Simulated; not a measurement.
# MgSi47C48 at 3 levels of theory: results, times and hardware

The system is a supercell of composition MgSi47C48. A run at the HSE06 level (96 atoms, 1×1×1 shifted k mesh) needed 58 s, on one NVIDIA H100 GPU and 4 threads of an AMD EPYC 7R13 (Zen 3), building on an earlier run.

Cell: 96 atoms, edges of 10.718, 10.718 and 10.129 Å, angles of 90°, 90° and 120°, 10.50 Å³ per atom. Single points with forces, computed with an electronic-structure code. Settings: a 1×1×1 shifted k mesh; spin-polarised; total moment held. Each run used one NVIDIA H100 GPU and 4 threads of an AMD EPYC 7R13 (Zen 3).
- PBE (plane waves to 420 eV with PAW (an earlier set); started from an earlier run): 3.7 s; gap 0.12 eV, largest force 0.025 eV/Å, net moment 2.00 μB
- r²SCAN (plane waves to 500 eV with PAW (an earlier set)): 5.3 s; gap 0.20 eV, largest force 0.161 eV/Å, net moment 2.00 μB
- HSE06 (plane waves to 420 eV with PAW (an earlier set); started from an earlier run; also populations, field gradients and analysis of states): 58 s; largest force 0.357 eV/Å

No ratio to PBE is drawn for r²SCAN or HSE06, since the runs differ in settings. At one k point in this cell, the results of HSE06 may be off.

Times are wall-clock times, each measured once on a shared host, where other jobs can slow it. Other jobs may have used the GPU too. The program was a development build of December 2026, and later builds may differ in speed. With spin, its times can include a search for a lower state. Gaps lie between the cell's highest filled and lowest empty level on the k mesh. Results belong to these settings; their convergence is not shown here.
